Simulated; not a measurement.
# C2H6ClNSi at 11 levels of theory: results, times and hardware

C2H6ClNSi (SMILES C[Si]1(Cl)CN1) has 11 atoms, and is taken here as neutral and with spin multiplicity 1. A run at the CCSD(T)/def2-TZVPP level (261 basis functions) needed 2.1 min, on 4 threads of an AMD EPYC 7R43 (Zen 3). Every run below took under five minutes.

Neighbour distances include: Si–Cl 2.05 Å, Si–N 1.69 Å, Si–C 1.82 to 1.85 Å, C–N 1.51 Å. Single points, run with an electronic-structure code. Hardware for each run: 4 threads of an AMD EPYC 7R43 (Zen 3).

| Method | Basis | Energy (hartree) | Correlation energy (hartree) | HOMO–LUMO gap (eV) | Dipole (D) | Wall time | Notes |
| --- | --- | --- | --- | --- | --- | --- | --- |
| BLYP-D4 | def2-TZVPP (261 functions) | −884.33359 | – | 5.16 | – | 1.9 s |  |
| revPBE-D4 | def2-TZVPP (261 functions) | −884.22592 | – | 5.28 | – | 1.9 s |  |
| B97M-V | def2-TZVPP (261 functions) | −884.18826 | – | 5.83 | – | 7.0 s |  |
| r²SCAN-D4 | def2-TZVPP (261 functions) | −884.25343 | – | 5.93 | 2.69 | 4.1 s | also forces |
| CAM-B3LYP-D4 | def2-TZVPP (261 functions) | −884.34063 | – | 9.72 | – | 3.5 s |  |
| HSE06-D4 | def2-TZVPP (261 functions) | −883.93813 | – | 6.69 | – | 3.5 s |  |
| PBE0-D4 | def2-TZVPP (261 functions) | −883.96054 | – | 7.46 | – | 3.0 s |  |
| B2PLYP | def2-TZVPP (261 functions) | −884.01536 | – | – | – | 5.5 s | 13 frozen orbitals |
| MP2 | def2-QZVPP (491 functions) | −883.17452 | −0.92456 | – | – | 21 s | 13 frozen orbitals |
| RPA@PBE | def2-TZVPP (261 functions) | −883.58246 | −1.41658 | – | – | 4.6 s | 13 frozen orbitals |
| CCSD(T) | def2-TZVPP (261 functions) | −883.16713 | −0.94558 | – | – | 2.1 min | 13 frozen orbitals |

On like hardware and at like settings, B2PLYP/def2-TZVPP took about 2.8 times as long as BLYP-D4/def2-TZVPP, RPA@PBE/def2-TZVPP about 2.3 times and CCSD(T)/def2-TZVPP about 66 times. No ratio to BLYP-D4/def2-TZVPP is drawn for r²SCAN-D4/def2-TZVPP or MP2/def2-QZVPP, since the runs differ in settings.

Each time is the wall time of a single run on a shared host, where other jobs can slow it. The program was a development build of December 2026, and later builds may differ in speed. Unless noted, its times include a search for a lower state from other starts. The results hold for the settings shown, and need not be converged.
